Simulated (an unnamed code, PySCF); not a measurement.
How long does full CI take for GeH2F?

GeH2F has 4 atoms, and is taken here with a charge of −1 and with spin multiplicity 1. A run at the full CI/STO-3G level (25 basis functions) finished in 0.79 s in the unnamed code, on 1 thread of an Arm Neoverse V1.

Neighbour distances: Ge–F 1.94 Å. No bond of normal length joins GeF, H and H, which come within 1.95 Å. Single points, run with the unnamed code. Settings: STO-3G (25 functions). Hardware for each run: 1 thread of an Arm Neoverse V1.

Method    Energy (hartree)  Correlation energy (hartree)  Wall time  Notes
PBE       −2151.90587       –                             1.2 s
revPBE    −2152.18151       –                             1.2 s
r²SCAN    −2152.43509       –                             3.3 s
HF        −2150.66302       –                             0.16 s
B3LYP     −2152.37262       –                             1.3 s
PBE0      −2152.08902       –                             1.2 s
ωB97M-V   −2152.45052       –                             17 s
B2PLYP    −2151.93252       –                             1.8 s      10 frozen orbitals
MP2       −2150.72562       −0.06260                      0.18 s     10 frozen orbitals
RPA@PBE   −2150.78996       −0.19924                      3.3 s      10 frozen orbitals
CCSD(T)   −2150.75769       −0.09467                      0.26 s     10 frozen orbitals
CCSDT     −2150.75819       −0.09517                      0.46 s     10 frozen orbitals
CCSDT(Q)  −2150.75823       −0.09521                      0.54 s     10 frozen orbitals
CCSDTQ    −2150.75816       −0.09514                      17 s       10 frozen orbitals
full CI   −2150.75815       –                             0.79 s     10 frozen orbitals

At the same numerical settings on the same kind of machine, r²SCAN took about 2.7 times as long as PBE, ωB97M-V about 14 times and B2PLYP about 1.4 times. No ratio to PBE is drawn for some of the others, because of different settings, searches for a lower state or a very short run. CCSDTQ lies 0.47 millihartree below CCSD(T).

The geometry is the same as above. Single points, computed with PySCF 2.14.0. Settings: STO-3G (25 functions).

Method    Energy (hartree)  Correlation energy (hartree)  HOMO–LUMO gap (eV)  Notes
PBE       −2151.90587       –                             2.62
r²SCAN    −2152.43511       –                             3.45
PBE0      −2152.08902       –                             7.13
B2PLYP    −2151.93252       –                             –                   10 frozen orbitals
MP2       −2150.72562       −0.06260                      –                   10 frozen orbitals
CISD      −2150.75106       −0.08804                      –                   10 frozen orbitals
CCSD(T)   −2150.75769       −0.09467                      –                   10 frozen orbitals
CCSDT(Q)  −2150.75823       −0.09521                      –                   10 frozen orbitals

The highest filled level lies above zero in at least one run, where the extra charge is then held only by the finite basis. CCSDT(Q) lies 0.54 millihartree below CCSD(T).

The full CI run was launched with:
    dft run in.yaml --threads 1 --pin off --max-ram 2610MiB --events-out events.jsonl --progress --plain --runs-dir runs

Times are wall-clock times, each measured once on a host shared with other jobs, which makes it rough. The unnamed code was a development build of December 2026, and later builds may differ in speed. Unless noted, its times include a search for a lower state from other starts. The results hold for the settings shown, and need not be converged.
